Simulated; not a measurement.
# What PBE and CCSD(T) cost for AlNH2F

AlNH2F has 5 atoms, and is taken here with a charge of +1 and with spin multiplicity 1. A run at the CCSD(T)/def2-TZVP level (111 basis functions) took 27 s, on 1 thread of an Arm Neoverse V1. Every run below took under five minutes.

Neighbour distances: Al–F 1.66 Å, Al–N 1.77 Å, N–H 1.01 Å. Single points, computed with an electronic-structure code. Each run used 1 thread of an Arm Neoverse V1.

| Method | Basis | Energy (hartree) | Correlation energy (hartree) | Wall time | Notes |
| --- | --- | --- | --- | --- | --- |
| PBE | STO-3G (21 functions) | −392.63647 | – | 1.3 s |  |
| revPBE | STO-3G (21 functions) | −392.85184 | – | 1.4 s |  |
| r²SCAN | STO-3G (21 functions) | −392.86819 | – | 2.9 s |  |
| HF | STO-3G (21 functions) | −391.79598 | – | 0.12 s |  |
| B3LYP | STO-3G (21 functions) | −392.93587 | – | 1.2 s |  |
| HSE06 | STO-3G (21 functions) | −392.68066 | – | 1.6 s |  |
| PBE0 | STO-3G (21 functions) | −392.69170 | – | 1.2 s |  |
| B2PLYP | STO-3G (21 functions) | −392.62741 | – | 1.8 s | 7 frozen orbitals |
| MP2 | STO-3G (21 functions) | −391.89844 | −0.10246 | 0.14 s | 7 frozen orbitals |
| RPA@PBE | STO-3G (21 functions) | −392.00406 | −0.24832 | 2.1 s | 7 frozen orbitals |
| CCSD(T) | STO-3G (21 functions) | −391.93153 | −0.13555 | 0.20 s | 7 frozen orbitals |
| CCSD(T) | def2-TZVP (111 functions) | −397.36980 | −0.54323 | 27 s | 7 frozen orbitals |
| CCSDT | STO-3G (21 functions) | −391.93278 | −0.13680 | 0.58 s | 7 frozen orbitals |
| CCSDT(Q) | STO-3G (21 functions) | −391.93360 | −0.13762 | 0.63 s | 7 frozen orbitals |
| CCSDTQ | STO-3G (21 functions) | −391.93295 | −0.13697 | 13 s | 7 frozen orbitals |
| full CI | STO-3G (21 functions) | −391.93281 | – | 72 s | 7 frozen orbitals |

With matching settings and hardware, full CI/STO-3G took about 58 times as long as B3LYP/STO-3G. No ratio to B3LYP/STO-3G is drawn for the other higher levels, because of different settings, searches for a lower state, a very short run or possibly different loads on the hosts. CCSDTQ/STO-3G lies 1.42 millihartree below CCSD(T)/STO-3G.

The CCSD(T)/def2-TZVP run was launched with `dft run run.yaml --threads 1 --pin off --max-ram 2610MiB --events-out events.jsonl --progress --plain --runs-dir runs`.

Times are wall-clock times, each measured once on a host shared with other jobs, which makes it rough. The program was a development build of December 2026, and later builds may differ in speed. Unless noted, its times include a search for a lower state from other starts. Results belong to these settings; their convergence is not shown here.
